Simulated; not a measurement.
# What r²SCAN and CCSD(T) cost for AgBGeSiH

AgBGeSiH has 5 atoms, and is taken here as neutral and with spin multiplicity 2. A run at the CCSD(T)/def2-SVP level (100 basis functions) took 16 s, on 2 threads of an AMD EPYC 9R45 (Zen 5). Every run below took under a minute.

Neighbour distances include: Ag–Si 2.54 Å, Ag–B 2.26 Å, Ge–Si 2.33 Å, B–Ge 2.11 Å. Single points, computed with an electronic-structure code. Settings: unrestricted; core potential. Each run used 2 threads of an AMD EPYC 9R45 (Zen 5).

| Method | Basis | Energy (hartree) | Correlation energy (hartree) | Dipole (D) | Wall time | Notes |
| --- | --- | --- | --- | --- | --- | --- |
| PBE0 | def2-TZVPD (183 functions) | −2538.48580 | – | 3.60 | 4.5 s | also forces |
| MP2 | def2-TZVPP (191 functions) | −2536.75131 | −1.13012 | – | 8.4 s | 15 frozen orbitals |
| CCSD(T) | def2-SVP (100 functions) | −2535.96337 | −0.76700 | – | 16 s | 15 frozen orbitals |

No ratio to PBE0/def2-TZVPD is drawn for MP2/def2-TZVPP or CCSD(T)/def2-SVP, since the runs differ in settings.

Another geometry was used too. Neighbour distances include: Ag–Si 2.41 Å, Ag–B 2.28 Å, Ge–Si 2.33 Å, B–Ge 2.04 Å. Single point, run with an electronic-structure code. Settings: def2-SVP (100 functions); unrestricted; no search from other starts; core potential. r²SCAN-D4 took 1.6 s on 2 threads of an AMD EPYC 9R45 (Zen 5). Result: energy −2538.48983 hartree.

The CCSD(T)/def2-SVP run was launched with `dft run input.yaml --threads 2 --pin off --max-ram 4350MiB --events-out events.jsonl --progress --plain --runs-dir runs`.

Each time is the wall time of a single run on a shared host, where other jobs can slow it. The times of the program are those of a development build of December 2026. Unless noted, its times include a search for a lower state from other starts. Results belong to these settings; their convergence is not shown here.
